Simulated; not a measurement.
# Timings for C2H7BMg: HF and r²SCAN

C2H7BMg (SMILES CC[BH][MgH]) has 11 atoms, and is taken here as neutral and with spin multiplicity 1. A run at the r²SCAN-D4/def2-SVP level (95 basis functions) needed 1.8 s, on 2 threads of an Arm Neoverse V1.

Neighbour distances include: Mg–B 2.10 Å, C–C 1.53 Å, B–C 1.58 Å, Mg–H 1.75 Å. Single points, run with an electronic-structure code. Hardware for each run: 2 threads of an Arm Neoverse V1.

| Method | Basis | Energy (hartree) | Wall time | Notes |
| --- | --- | --- | --- | --- |
| r²SCAN-D4 | def2-SVP (95 functions) | −305.01785 | 1.8 s | no search from other starts |
| HF | STO-3G (31 functions) | −300.28825 | 0.12 s |  |

No ratio is drawn from the two times, since the runs differ in settings.

The r²SCAN-D4/def2-SVP run was launched with `dft run input.yaml --threads 2 --pin off --max-ram 4350MiB --events-out events.jsonl --progress --plain --runs-dir runs`.

Times are wall-clock times, each measured once on a host shared with other jobs, which makes it rough. The times of the program are those of a development build of December 2026. Unless noted, its times include a search for a lower state from other starts. Results belong to these settings; their convergence is not shown here.
